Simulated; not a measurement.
# CH3F2Ge at 2 levels of theory: results, times and hardware

CH3F2Ge has 7 atoms, and is taken here with a charge of +1 and with spin multiplicity 1. A run at the CCSD(T)/def2-TZVP level (159 basis functions) finished in 59 s, on 2 threads of an Arm Neoverse V1. Every run below took under five minutes.

Neighbour distances: Ge–F 1.71 to 2.06 Å, C–F 1.47 Å, C–H 1.09 to 1.10 Å. Single points, computed with an electronic-structure code. Each run used 2 threads of an Arm Neoverse V1.

| Method | Basis | Energy (hartree) | Correlation energy (hartree) | HOMO–LUMO gap (eV) | Wall time | Notes |
| --- | --- | --- | --- | --- | --- | --- |
| PBE0 | def2-TZVPD (198 functions) | −2315.94986 | – | 7.26 | 6.0 s | also forces |
| CCSD(T) | def2-TZVP (159 functions) | −2314.66033 | −0.92221 | – | 59 s | 12 frozen orbitals |

No cost ratio is given, since the runs differ in settings.

The CCSD(T)/def2-TZVP run was launched with `dft run input.yaml --threads 2 --pin off --max-ram 4350MiB --events-out events.jsonl --progress --plain --runs-dir runs`.

Each time is the wall time of a single run on a shared host, where other jobs can slow it. The times of the program are those of a development build of December 2026. Unless noted, its times include a search for a lower state from other starts. The results hold for the settings shown, and need not be converged.
